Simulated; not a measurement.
# The cost of calculations on B6H

B6H has 7 atoms, and is taken here with a charge of +1 and with spin multiplicity 3, which need not be its ground state. A run at the PBE0-D4/def2-TZVP level (192 basis functions) took 5.5 s, on 4 threads of an Arm Neoverse V2.

Neighbour distances: B–B 1.56 to 2.05 Å, B–H 1.19 Å. Single points, run with an electronic-structure code. Settings: def2-TZVP (192 functions); unrestricted; no search from other starts. Each run used 4 threads of an Arm Neoverse V2.

| Method | Energy (hartree) | Wall time | Notes |
| --- | --- | --- | --- |
| PBE-D4 | −148.92139 | 2.5 s | started from an earlier run |
| r²SCAN-D4 | −149.05617 | 5.5 s | started from an earlier run |
| PBE0-D4 | −148.93672 | 5.5 s |  |

No ratio to PBE-D4 is drawn for r²SCAN-D4 or PBE0-D4, because of different settings or a start from an earlier run.

The PBE0-D4 run was launched with `dft run in.yaml --threads 4 --pin off --events-out ev --progress --plain --max-ram 3916MiB`.

Each time is the wall time of a single run on a shared host, where other jobs can slow it. The program was a development build of December 2026, and later builds may differ in speed. The results hold for the settings shown, and need not be converged.
